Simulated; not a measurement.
# The cost of calculations on C9H20ClN

C9H20ClN (SMILES CCCC[N+]1(C)CCCC1.[Cl-]) has 31 atoms, and is taken here as neutral and with spin multiplicity 3, which need not be its ground state. A run at the PBE0-D4/def2-SVP level (258 basis functions) took 34 s, on 4 threads of an Intel Xeon 6975P-C (Granite Rapids).

Neighbour distances: C–N 1.50 to 1.52 Å, C–C 1.52 to 1.55 Å, C–H 1.10 to 1.12 Å. No bond of normal length joins C9H20N and Cl, which come within 2.24 Å. Single points, computed with an electronic-structure code. Settings: def2-SVP (258 functions); unrestricted; no search from other starts. Hardware for each run: 4 threads of an Intel Xeon 6975P-C (Granite Rapids).
- PBE-D4 (started from an earlier run): 8.0 s; energy −868.55319 hartree
- PBE0-D4: 34 s; energy −868.65560 hartree

No ratio is drawn from the two times, since the runs differ in settings.

The PBE0-D4 run was launched with `dft run in.yaml --threads 4 --pin off --events-out ev --progress --plain --max-ram 6963MiB`.

Each time is the wall time of a single run on a shared host, where other jobs can slow it. The times of the program are those of a development build of December 2026. The results hold for the settings shown, and need not be converged.
